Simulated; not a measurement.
# The cost of calculations on GeSiH4Cl2

GeSiH4Cl2 (SMILES Cl[SiH2][GeH2][Cl]) has 8 atoms, and is taken here as neutral and with spin multiplicity 1. A run at the CCSD(T)/def2-TZVPP level (230 basis functions) finished in 84 s, on 4 threads of an Arm Neoverse V2. Every run below took under five minutes.

Neighbour distances include: Ge–Cl 2.16 Å, Ge–Si 2.38 Å, Si–Cl 2.05 Å, Ge–H 1.54 Å. Single points, computed with an electronic-structure code. Hardware for each run: 4 threads of an Arm Neoverse V2.

| Method | Basis | Energy (hartree) | Correlation energy (hartree) | HOMO–LUMO gap (eV) | Dipole (D) | Wall time | Notes |
| --- | --- | --- | --- | --- | --- | --- | --- |
| LDA | def2-TZVPP (230 functions) | −3282.10262 | – | 4.94 | – | 0.95 s |  |
| revPBE-D4 | def2-TZVPP (230 functions) | −3289.05650 | – | 5.17 | – | 1.6 s |  |
| B97M-V | def2-TZVPP (230 functions) | −3288.73212 | – | 5.73 | – | 7.0 s |  |
| r²SCAN-D4 | def2-TZVPP (230 functions) | −3289.33523 | – | 5.65 | 2.39 | 3.7 s | also forces |
| HSE06-D4 | def2-TZVPP (230 functions) | −3288.72663 | – | 6.38 | – | 3.0 s |  |
| PBE0-D4 | def2-TZVPP (230 functions) | −3288.74880 | – | 7.15 | – | 2.7 s |  |
| r²SCANh-D4 | def2-TZVPP (230 functions) | −3289.32378 | – | 6.38 | – | 4.6 s |  |
| B2PLYP | def2-TZVPP (230 functions) | −3288.67610 | – | – | – | 3.9 s | 24 frozen orbitals |
| MP2 | def2-QZVPP (419 functions) | −3286.90760 | −1.06808 | – | – | 14 s | 24 frozen orbitals |
| RPA@PBE | def2-TZVPP (230 functions) | −3286.96453 | −1.27116 | – | – | 3.2 s | 24 frozen orbitals |
| CCSD(T) | def2-TZVPP (230 functions) | −3286.60582 | −0.84299 | – | – | 84 s | 24 frozen orbitals |

At the same numerical settings on the same kind of machine, B2PLYP/def2-TZVPP took about 2.4 times as long as revPBE-D4/def2-TZVPP, RPA@PBE/def2-TZVPP about 2.0 times and CCSD(T)/def2-TZVPP about 53 times. No ratio to revPBE-D4/def2-TZVPP is drawn for r²SCAN-D4/def2-TZVPP or MP2/def2-QZVPP, since the runs differ in settings.

The CCSD(T)/def2-TZVPP run was launched with `dft run in.yaml --threads 4 --pin off --events-out ev --progress --plain --max-ram 10444MiB`.

Each time is the wall time of a single run on a host shared with other jobs, which makes it rough. The times of the program are those of a development build of December 2026. Unless noted, its times include a search for a lower state from other starts. Results belong to these settings; their convergence is not shown here.
